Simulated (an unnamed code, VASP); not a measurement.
# How long does G₀W₀@PBE take for SnF2?

The system is a crystal of composition SnF2. A run at the G₀W₀@PBE level (3 atoms, 6×6×6 k mesh) finished in 37 s in the unnamed code, on one NVIDIA H100 GPU and 2 threads of an AMD EPYC 7R13 (Zen 3).

Cell: 3 atoms, space group Fm-3m, edges of 4.117 Å, angles of 60°, 16.45 Å³ per atom. Single points, run with the unnamed code. Settings: no spin polarisation.

| Method | Basis | k mesh | Gap (eV) | Pressure (GPa) | Wall time | Hardware | Notes |
| --- | --- | --- | --- | --- | --- | --- | --- |
| PBE | PAW, 420 eV | 6×6×6 | 3.31 | 2.9 | 0.59 s | 4 threads, Arm Neoverse N1 | also forces and stress |
| r²SCAN | PAW, 500 eV | 6×6×6 | 3.65 | 0.0 | 1.7 s | 2 threads, Arm Neoverse V1 | also forces and stress |
| HSE06 | PAW, 420 eV | 4×4×4 | 4.36 | 1.2 | 16 s | 4 threads, Arm Neoverse V1 | also forces, stress and bands on a path |
| G₀W₀@HSE06 | PAW, 420 eV | 6×6×6 | 5.68 | – | 31 s | 1 × NVIDIA H100 + 2 threads, AMD EPYC 7R13 (Zen 3) | 270 empty bands; screening to 180 eV; contour deformation |
| G₀W₀@PBE | PAW, 420 eV | 6×6×6 | 5.11 | – | 37 s | 1 × NVIDIA H100 + 2 threads, AMD EPYC 7R13 (Zen 3) | 525 empty bands; screening to 260 eV; contour deformation |
| G₀W₀@PBE0 | PAW, 420 eV | 6×6×6 | 5.89 | – | 2.1 min | 1 × NVIDIA H100 + 2 threads, AMD EPYC 7R13 (Zen 3) | 270 empty bands; screening to 180 eV; contour deformation |

No ratio to PBE is drawn for the higher levels, since the runs differ in hardware and settings. The 5.68 eV of G₀W₀@HSE06 is a quasiparticle gap; its starting point has 4.39 eV.

The cell is the same as above. Single points, computed with VASP 6.6.1. Settings: no spin polarisation.

| Method | Basis | k mesh | Gap (eV) | Pressure (GPa) | Hardware | Notes |
| --- | --- | --- | --- | --- | --- | --- |
| PBE | PAW (F, Sn_d), 600 eV | 8×8×8 | 3.26 | 2.7 | 1 MPI rank, Intel Xeon 6975P-C (Granite Rapids) | also fields on a grid |
| r²SCAN | PAW (F, Sn_d), 660 eV | 6×6×6 | 3.65 | −0.2 | 1 MPI rank, AMD EPYC 7R13 (Zen 3) | also fields on a grid |
| r²SCANh | PAW (F, Sn_d), 580 eV | 6×6×6 | 4.33 | −0.3 | 4 MPI ranks, Intel Xeon Platinum 8375C (Ice Lake) |  |

Starting cell: 3 atoms, space group Fm-3m, edges of 3.531 Å, angles of 60°, 10.38 Å³ per atom. Relaxation of cell and atoms, run with the unnamed code. Settings: plane waves to 500 eV with PAW; an 8×8×8 k mesh; no spin polarisation. r²SCAN took 35 s on 1 thread of an Arm Neoverse V1. Result: relaxed volume 16.45 Å³/atom, gap 3.61 eV.

The r²SCAN (unnamed code, relaxation) run was launched with `dft run input.yaml --threads 1 --pin off --max-ram 2560MiB --backend cpu --events-out ev --progress --plain --runs-dir out`.

Times are wall-clock times, each measured once on a host shared with other jobs, which makes it rough. Other jobs may have used the GPU too. The unnamed code was a development build of December 2026, and later builds may differ in speed. Gaps are read on the k mesh, which can miss the band edges. The results hold for the settings shown, and need not be converged.
